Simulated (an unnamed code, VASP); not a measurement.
# The cost of calculations on C10S10O10

The system is a disordered cell of composition C10S10O10. A relaxation of the atoms at the r²SCAN-D3(BJ) level (30 atoms, 1×1×1 k mesh) needed 75 s in the unnamed code, on 4 threads of an AMD EPYC 7R13 (Zen 3).

Starting cell: 30 atoms, edges of 10.257 Å, angles of 90°, 35.97 Å³ per atom. Relaxation of the atoms, computed with the unnamed code. Further output: fields on a grid. Settings: plane waves to 500 eV with PAW; a 1×1×1 k mesh; no spin polarisation. r²SCAN-D3(BJ) took 75 s on 4 threads of an AMD EPYC 7R13 (Zen 3). Result: gap 5.40 eV.

Another structure of this composition: 30 atoms, edges of 9.073 Å, angles of 90°, 24.90 Å³ per atom. Single point with forces and stress, computed with VASP 6.6.1. Settings: plane waves to 520 eV with PAW (C, O, S); a 1×1×1 k mesh; no spin polarisation; PBE-D3(BJ). Result: pressure 0.1 GPa, largest force 1.092 eV/Å.

The forces show that the atoms are well away from equilibrium.

The r²SCAN-D3(BJ) run was launched with `dft run input.yaml --threads 4 --pin off --max-ram 10240MiB --backend cpu --events-out ev --progress --plain --runs-dir out`.

Times are wall-clock times, each measured once on a shared host, where other jobs can slow it. The times of the unnamed code are those of a development build of December 2026. Gaps lie between the cell's highest filled and lowest empty level on the k mesh. The results hold for the settings shown, and need not be converged.
